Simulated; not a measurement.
# Timings for BiBr: PBE, PBE0 and more

The system is a crystal of composition BiBr. A run at the PBE0 level (16 atoms, 2×2×2 k mesh) finished in 4.0 min, on 6 threads of an Intel Xeon Platinum 8375C (Ice Lake).

Starting cell: 16 atoms, space group C2/m, edges of 6.883, 6.883 and 20.061 Å, angles of 106.5°, 106.5° and 36.7°, 33.90 Å³ per atom. Relaxations of cell and atoms, computed with an electronic-structure code. Settings: no spin polarisation.

| Method | Basis | k mesh | Relaxed volume (Å³/atom) | Gap (eV) | Wall time | Hardware | Notes |
| --- | --- | --- | --- | --- | --- | --- | --- |
| PBE | PAW, 420 eV | 10×10×2 | 41.06 | 0.87 | 20 min | 4 threads, Arm Neoverse V2 |  |
| PBEsol | PAW, 420 eV | 10×10×2 | 34.56 | 0.49 | 6.4 min | 8 threads, Arm Neoverse V1 | also fields on a grid |
| r²SCAN | PAW (an earlier set), 500 eV | 2×2×2 | 37.66 | 0.68 | 2.8 min | 6 threads, Intel Xeon Platinum 8375C (Ice Lake) |  |

No ratio to PBE is drawn for r²SCAN, since the runs differ in hardware and settings.

Another cell: 16 atoms, space group C2/m, edges of 7.298, 7.298 and 20.691 Å, angles of 107.1°, 107.1° and 35.1°, 37.66 Å³ per atom. Single point with forces, stress, DOS, Bader charges, populations and fields on a grid, run with an electronic-structure code. Settings: plane waves to 420 eV with PAW (an earlier set); a 2×2×2 k mesh; no spin polarisation. PBE0 took 4.0 min on 6 threads of an Intel Xeon Platinum 8375C (Ice Lake). Result: gap 1.61 eV, pressure −0.2 GPa, largest force 0.127 eV/Å.

The PBE0 run was launched with `dft run input.yaml --threads 6 --pin off --max-ram 14336MiB --backend cpu --events-out ev --progress --plain --runs-dir out`.

Times are wall-clock times, each measured once on a host shared with other jobs, which makes it rough. The program was a development build of December 2026, and later builds may differ in speed. Gaps are read on the k mesh, which can miss the band edges. The 2×2×2 mesh is coarse, and a denser one would cost more. Results belong to these settings; their convergence is not shown here.
